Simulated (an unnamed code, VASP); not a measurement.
# What r²SCAN cost for Pb3GeTe4

The system is a crystal of composition Pb3GeTe4. A relaxation of cell and atoms at the r²SCAN+rVV10 level (8 atoms, 6×6×2 k mesh) finished in 3.2 min in the unnamed code, on 4 threads of an AMD EPYC 7R43 (Zen 3).

Starting cell: 8 atoms, space group Pmm2, edges of 4.566, 4.435 and 12.325 Å, angles of 90°, 31.20 Å³ per atom. Relaxation of cell and atoms, computed with the unnamed code. Settings: plane waves to 500 eV with PAW; a 6×6×2 k mesh; no spin polarisation. r²SCAN+rVV10 took 3.2 min on 4 threads of an AMD EPYC 7R43 (Zen 3). Result: relaxed volume 32.38 Å³/atom, gap 0.82 eV.

The cell is the same as at the start above. Single point with forces and stress, computed with VASP 6.6.1. Settings: plane waves to 500 eV with PAW (Ge_d, Pb_d, Te); a 4×4×2 k mesh; no spin polarisation; PBEsol, with 1 MPI rank on an AMD EPYC (Zen 5). Result: gap 0.50 eV, pressure 0.0 GPa, largest force 0.016 eV/Å.

The r²SCAN+rVV10 run was launched with `dft run input.yaml --threads 4 --pin off --max-ram 4608MiB --backend cpu --events-out ev --progress --plain --runs-dir out`.

Times are wall-clock times, each measured once on a shared host, where other jobs can slow it. The times of the unnamed code are those of a development build of December 2026. Gaps are read on the k mesh, which can miss the band edges. Results belong to these settings; their convergence is not shown here.
